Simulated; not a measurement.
How long does full CI take for BeBH?

BeBH has 3 atoms, and is taken here as neutral and with spin multiplicity 1. A run at the full CI/cc-pVDZ level (33 basis functions) finished in 45 s, on 1 thread of an AMD EPYC 7B13 (Zen 3).

Neighbour distances: Be–B 1.92 Å, B–H 1.21 Å. The geometry need not be a minimum. Single points, run with an electronic-structure code.

Method          Basis                        Energy (hartree)  Correlation energy (hartree)  Wall time  Hardware                         Notes
LDA             cc-pVDZ (33 functions)       −39.47801         –                             1.4 s      1 thread, AMD EPYC 7B13 (Zen 3)  unrestricted
PBE             cc-pVDZ (33 functions)       −39.92375         –                             2.6 s      1 thread, AMD EPYC 7B13 (Zen 3)  unrestricted
r²SCAN          cc-pVDZ (33 functions)       −39.97653         –                             5.5 s      1 thread, AMD EPYC 7B13 (Zen 3)  unrestricted
HF              cc-pVDZ (33 functions)       −39.75620         –                             0.37 s     1 thread, AMD EPYC 7B13 (Zen 3)  unrestricted
B3LYP           cc-pVDZ (33 functions)       −40.01700         –                             1.4 s      1 thread, AMD EPYC 7B13 (Zen 3)  unrestricted
PBE0            cc-pVDZ (33 functions)       −39.93992         –                             1.5 s      1 thread, AMD EPYC 7B13 (Zen 3)  unrestricted
ωB97M-V         cc-pVDZ (33 functions)       −39.97041         –                             5.5 s      1 thread, AMD EPYC 7B13 (Zen 3)  unrestricted
B2PLYP          cc-pVDZ (33 functions)       −39.95166         –                             1.5 s      1 thread, AMD EPYC 7B13 (Zen 3)  2 frozen orbitals; unrestricted
MP2             cc-pVDZ (33 functions)       −39.83027         −0.07407                      0.33 s     1 thread, Arm Neoverse V2        2 frozen orbitals; unrestricted
RPA@PBE         cc-pVDZ (33 functions)       −39.94166         −0.20135                      4.4 s      1 thread, AMD EPYC 7B13 (Zen 3)  2 frozen orbitals; unrestricted
SC-NEVPT2(2,2)  cc-pVDZ (33 functions)       −39.83492         –                             0.21 s     1 thread, AMD EPYC 7B13 (Zen 3)  frozen core
CCSD(T)         cc-pVDZ (33 functions)       −39.86085         −0.10466                      1.8 s      1 thread, AMD EPYC 7B13 (Zen 3)  2 frozen orbitals; unrestricted
CCSD(T)         x2c-TZVPPall (64 functions)  −39.88926         −0.11872                      11 s       1 thread, AMD EPYC 7B13 (Zen 3)  2 frozen orbitals; unrestricted; also forces
CCSDT(Q)        cc-pVDZ (33 functions)       −39.86559         −0.16396                      2.1 s      1 thread, AMD EPYC 7B13 (Zen 3)  2 frozen orbitals
CCSDTQ          cc-pVDZ (33 functions)       −39.86564         −0.16401                      20 s       1 thread, Arm Neoverse V2        2 frozen orbitals
full CI         cc-pVDZ (33 functions)       −39.86566         –                             45 s       1 thread, AMD EPYC 7B13 (Zen 3)  2 frozen orbitals

No ratio to PBE/cc-pVDZ is drawn for the higher levels, because of different hardware or settings or searches for a lower state. ⟨S²⟩ of the unrestricted determinant reaches 0.96, against 0.00 for a pure spin state. MP2/cc-pVDZ gives 71 % of the correlation energy of CCSD(T)/cc-pVDZ. The T1 diagnostic reaches 0.049, so coupled cluster is less dependable here than usual.

The full CI/cc-pVDZ run was launched with:
    dft run in.yaml --threads 1 --pin off --events-out ev --progress --plain --max-ram 2393MiB

Each time is the wall time of a single run on a shared host, where other jobs can slow it. The times of the program are those of a development build of December 2026. Unless noted, its times include a search for a lower state from other starts. Results belong to these settings; their convergence is not shown here.
